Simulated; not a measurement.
# How long does PBE0 take for GaBH3SCl?

GaBH3SCl (SMILES B[S][GaH][Cl]) has 7 atoms, and is taken here as neutral and with spin multiplicity 3, which need not be its ground state. A run at the PBE0/def2-TZVPD level (210 basis functions) needed 38 s, on 2 threads of an Intel Xeon 6975P-C (Granite Rapids). Every run below took under a minute.

Neighbour distances include: Ga–Cl 2.16 Å, Ga–S 2.24 Å, B–S 1.79 Å, Ga–H 1.56 Å. Single point, computed with an electronic-structure code. Settings: def2-TZVPD (210 functions); unrestricted. PBE0 took 38 s on 2 threads of an Intel Xeon 6975P-C (Granite Rapids). Result: energy −2809.27689 hartree.

Another geometry was used too. Neighbour distances include: Ga–Cl 2.08 Å, Ga–S 2.26 Å, B–S 1.76 Å, Ga–H 1.58 Å. Single point, computed with an electronic-structure code. Settings: def2-SVP (97 functions); unrestricted; no search from other starts. r²SCAN-D4 took 1.7 s on 2 threads of an Intel Xeon 6975P-C (Granite Rapids). Result: energy −2809.21566 hartree.

The PBE0/def2-TZVPD run was launched with `dft run input.yaml --threads 2 --pin off --max-ram 4350MiB --events-out events.jsonl --progress --plain --runs-dir runs`.

Each time is the wall time of a single run on a host shared with other jobs, which makes it rough. The program was a development build of December 2026, and later builds may differ in speed. Unless noted, its times include a search for a lower state from other starts. The results hold for the settings shown, and need not be converged.
